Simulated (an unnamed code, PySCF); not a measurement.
# C2H3AlFN: results and run times by method

C2H3AlFN (SMILES [CH3][Al]([F])[C]#N) has 8 atoms, and is taken here as neutral and with spin multiplicity 1. A run at the CCSD(T)/cc-pVDZ level (89 basis functions) finished in 26 s in the unnamed code, on 1 thread of an Arm Neoverse V2.

Neighbour distances: Al–F 1.64 Å, Al–C 1.92 to 1.93 Å, C–N 1.15 Å, C–H 1.09 Å. Single points, run with the unnamed code. Settings: cc-pVDZ (89 functions). Each run used 1 thread of an Arm Neoverse V2.

| Method | Energy (hartree) | Correlation energy (hartree) | HOMO–LUMO gap (eV) | Wall time | Notes |
| --- | --- | --- | --- | --- | --- |
| PBE | −474.71893 | – | 5.29 | 6.9 s |  |
| revPBE | −474.99731 | – | 5.33 | 7.2 s |  |
| r²SCAN | −474.98017 | – | 5.88 | 16 s |  |
| HF | −473.39466 | – | 13.85 | 3.0 s |  |
| B3LYP | −475.14653 | – | 7.13 | 8.4 s |  |
| PBE0 | −474.75422 | – | 7.60 | 8.4 s |  |
| ωB97M-V | −475.04188 | – | 11.70 | 76 s |  |
| B2PLYP | −474.80582 | – | – | 13 s | 9 frozen orbitals |
| MP2 | −474.05950 | −0.66484 | – | 3.9 s | 9 frozen orbitals |
| RPA@PBE | −474.37810 | −1.02249 | – | 12 s | 9 frozen orbitals |
| CCSD(T) | −474.10715 | −0.71250 | – | 26 s | 9 frozen orbitals |

At the same numerical settings on the same kind of machine, B2PLYP took about 1.9 times as long as PBE, MP2 about 0.57 times and RPA@PBE about 1.8 times. A ratio under one can come from fewer iterations or a quieter host. No ratio to PBE is drawn for CCSD(T), since the runs differ in settings. MP2 gives 93 % of the correlation energy of CCSD(T).

The geometry is the same as above. Single points, run with PySCF 2.14.0. Hardware for each run: 1 thread of an Intel Xeon at 2.7 GHz.

| Method | Basis | Energy (hartree) | HOMO–LUMO gap (eV) | Dipole (D) | Notes |
| --- | --- | --- | --- | --- | --- |
| BLYP | def2-SVP (89 functions) | −474.81339 | 5.34 | 3.48 | also forces |
| HF | def2-SVP (89 functions) | −473.12784 | 14.01 | 3.75 | also forces |
| PBE0 | def2-SVP (89 functions) | −474.49618 | 7.68 | 3.63 | also forces |
| B2PLYP | 6-311+G** (136 functions) | −474.89204 | – | – | 9 frozen orbitals |

The CCSD(T)/cc-pVDZ run was launched with `dft run molecule.yaml --threads 1 --pin off --max-ram 2610MiB --events-out events.jsonl --progress --plain --runs-dir runs`.

Each time is the wall time of a single run on a shared host, where other jobs can slow it. The unnamed code was a development build of December 2026, and later builds may differ in speed. Unless noted, its times include a search for a lower state from other starts. Results belong to these settings; their convergence is not shown here.
